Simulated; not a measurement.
# How long does CCSD(T) take for AlSiH6O?

AlSiH6O (SMILES [OH2+][AlH][SiH3]) has 9 atoms, and is taken here with a charge of +1 and with spin multiplicity 1. A run at the CCSD(T)/def2-TZVPP level (199 basis functions) needed 41 s, on 2 threads of an Arm Neoverse V2.

Neighbour distances include: Al–Si 2.44 Å, Al–O 1.90 Å, Si–H 1.48 to 1.49 Å, Al–H 1.57 Å. Single points, computed with an electronic-structure code. Settings: def2-TZVPP (199 functions). Each run used 2 threads of an Arm Neoverse V2.
- PBE-D4: 2.2 s; energy −610.18688 hartree
- r²SCAN-D4: 4.3 s; energy −610.46714 hartree
- B3LYP-D4: 2.5 s; energy −610.62112 hartree
- PBE0-D4: 2.7 s; energy −610.24413 hartree, HOMO–LUMO gap 6.14 eV
- ωB97M-V: 9.5 s; energy −610.48276 hartree
- CCSD(T) (11 frozen orbitals): 41 s; energy −609.54892 hartree, correlation energy −0.50166 hartree

With matching settings and hardware, r²SCAN-D4 took about 1.9 times as long as PBE-D4, ωB97M-V about 4.3 times and CCSD(T) about 19 times.

The CCSD(T) run was launched with `dft run in.yaml --threads 2 --pin off --events-out ev --progress --plain --max-ram 4352MiB`.

Each time is the wall time of a single run on a host shared with other jobs, which makes it rough. The times of the program are those of a development build of December 2026. Unless noted, its times include a search for a lower state from other starts. Results belong to these settings; their convergence is not shown here.
